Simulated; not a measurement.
# Timings for Ga5H13O14: PBE, RPA@PBE and more

Ga5H13O14 has 32 atoms, and is taken here as neutral and with spin multiplicity 1. A run at the RPA@PBE/def2-SVP level (421 basis functions) took 27 s, on one NVIDIA H100 GPU and 2 threads of an AMD EPYC 7R13 (Zen 3), building on an earlier run.

Neighbour distances: Ga–Ga 2.86 Å, Ga–O 1.77 to 2.12 Å, O–H 0.97 to 1.03 Å. Single points, run with an electronic-structure code. Settings: no search from other starts; started from an earlier run. Hardware for each run: one NVIDIA H100 GPU and 2 threads of an AMD EPYC 7R13 (Zen 3).

| Method | Basis | Energy (hartree) | Correlation energy (hartree) | HOMO–LUMO gap (eV) | Dipole (D) | Wall time | Notes |
| --- | --- | --- | --- | --- | --- | --- | --- |
| PBE-D4 | def2-TZVP (752 functions) | −10683.86552 | – | 4.27 | 1.58 | 24 s | density fitting; also forces |
| r²SCAN-D4 | def2-TZVP (752 functions) | −10685.87143 | – | 4.97 | 1.62 | 26 s | density fitting; also forces |
| HF | def2-TZVP (752 functions) | −10673.01321 | – | 14.46 | – | 18 s | density fitting |
| B3LYP-D4 | def2-TZVP (752 functions) | −10686.69179 | – | 6.28 | – | 22 s | density fitting |
| PBE0-D4 | def2-TZVP (752 functions) | −10684.03509 | – | 6.91 | – | 24 s | density fitting |
| B2PLYP | def2-TZVP (752 functions) | −10683.91103 | – | – | – | 25 s | 59 frozen orbitals; density fitting |
| MP2 | def2-SVP (421 functions) | −10674.23971 | −3.77067 | – | – | 22 s | 59 frozen orbitals |
| RPA@PBE | def2-SVP (421 functions) | −10675.60692 | −5.44548 | – | – | 27 s | 59 frozen orbitals |

No ratio to PBE-D4/def2-TZVP is drawn for the higher levels, because of different settings or a start from an earlier run. A busy host probably lengthened these runs.

The RPA@PBE/def2-SVP run was launched with `dft run in.yaml --threads 2 --pin off --events-out ev --progress --plain --max-ram 32768MiB --backend cuda --devices 0, --max-vram 18GiB`.

Each time is the wall time of a single run on a shared host, where other jobs can slow it. Other jobs may have used the GPU too. The times of the program are those of a development build of December 2026. The results hold for the settings shown, and need not be converged.
